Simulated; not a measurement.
# The cost of calculations on C3H9In

The system is C3H9In in a periodic box. A run at the HSE06-D3(BJ) level (13 atoms, 1×1×1 k mesh) needed 7.1 s, on one NVIDIA H100 GPU and 2 threads of an AMD EPYC 7R13 (Zen 3).

Cell: 13 atoms, edges of 15.657, 16.157 and 16.657 Å, angles of 90°. Single points, run with an electronic-structure code. Settings: a 1×1×1 k mesh; no spin polarisation. Each one ran with one NVIDIA H100 GPU and 2 threads of an AMD EPYC 7R13 (Zen 3).

| Method | Basis | Gap (eV) | Largest force (eV/Å) | Wall time | Notes |
| --- | --- | --- | --- | --- | --- |
| PBE | PAW, 420 eV | 4.23 | 0.015 | 2.5 s | also forces |
| RPBE | PAW, 420 eV | 4.25 | 0.123 | 2.5 s | also forces |
| r²SCAN | PAW, 500 eV | 4.72 | 0.244 | 6.1 s | also forces |
| HSE06-D3(BJ) | PAW, 420 eV | 5.34 | – | 7.1 s |  |

No ratio to PBE is drawn for r²SCAN or HSE06-D3(BJ), since the runs differ in settings. The gap is 1.11 eV wider with HSE06-D3(BJ) than with PBE.

Each time is the wall time of a single run on a host shared with other jobs, which makes it rough. Other jobs may have used the GPU too. The times of the program are those of a development build of December 2026. Gaps lie between the cell's highest filled and lowest empty level on the k mesh. Results belong to these settings; their convergence is not shown here.
